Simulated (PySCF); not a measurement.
# What ωB97X-D and PBE0 cost for C4H13NSi2

C4H13NSi2 (SMILES [SiH3]N[SiH2]C1CCC1) has 20 atoms, and is taken here as neutral and with spin multiplicity 1. An NMR calculation at the PBE0/pcSseg-1 level (198 basis functions) took 26 s in PySCF, on 1 thread of an Arm Neoverse V2. Every run below took under a minute.

Neighbour distances include: Si–N 1.74 to 1.75 Å, Si–C 1.88 Å, C–C 1.54 to 1.55 Å, Si–H 1.49 to 1.50 Å. NMR calculations, run with PySCF 2.14.0 (with in-house routines). Settings: pcSseg-1 (198 functions); density fitting. Each run used 1 thread of an Arm Neoverse V2.

| Method | Mean C shielding (ppm) | Mean H shielding (ppm) | HOMO–LUMO gap (eV) | Wall time | Notes |
| --- | --- | --- | --- | --- | --- |
| PBE0 | 163.0 | 28.37 | 7.77 | 26 s | continuum solvent, dichloromethane |
| ωB97X-D | 163.7 | 28.61 | 11.38 | 36 s |  |

No ratio is drawn from the two times, since the runs differ in settings.

Times are wall-clock times, each measured once on a shared host, where other jobs can slow it. The results hold for the settings shown, and need not be converged.
